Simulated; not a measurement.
Timings for CH2ClF3Ge: r²SCAN and PBE0

CH2ClF3Ge (SMILES F[CH2][Ge]([F])([F])[Cl]) has 8 atoms, and is taken here as neutral and with spin multiplicity 3, which need not be its ground state. A run at the PBE0/def2-SVPD level (170 basis functions) finished in 31 s, on 2 threads of an Intel Xeon Platinum 8375C (Ice Lake).

Neighbour distances include: Ge–Cl 2.15 Å, Ge–F 1.73 Å, Ge–C 1.98 Å, C–F 1.38 Å. Single point, computed with an electronic-structure code. Settings: def2-SVPD (170 functions); unrestricted. PBE0 took 31 s on 2 threads of an Intel Xeon Platinum 8375C (Ice Lake). Result: energy −2874.53921 hartree.

Another geometry was used too. Neighbour distances include: Ge–Cl 2.09 Å, Ge–F 1.74 to 1.75 Å, Ge–C 2.04 Å, C–F 1.35 Å. Single point, run with an electronic-structure code. Settings: def2-SVP (116 functions); unrestricted; no search from other starts. r²SCAN-D4 took 5.1 s on 2 threads of an Intel Xeon Platinum 8375C (Ice Lake). Result: energy −2875.07161 hartree.

The PBE0/def2-SVPD run was launched with:
    dft run input.yaml --threads 2 --pin off --max-ram 4350MiB --events-out events.jsonl --progress --plain --runs-dir runs

Each time is the wall time of a single run on a host shared with other jobs, which makes it rough. The times of the program are those of a development build of December 2026. Unless noted, its times include a search for a lower state from other starts. Results belong to these settings; their convergence is not shown here.
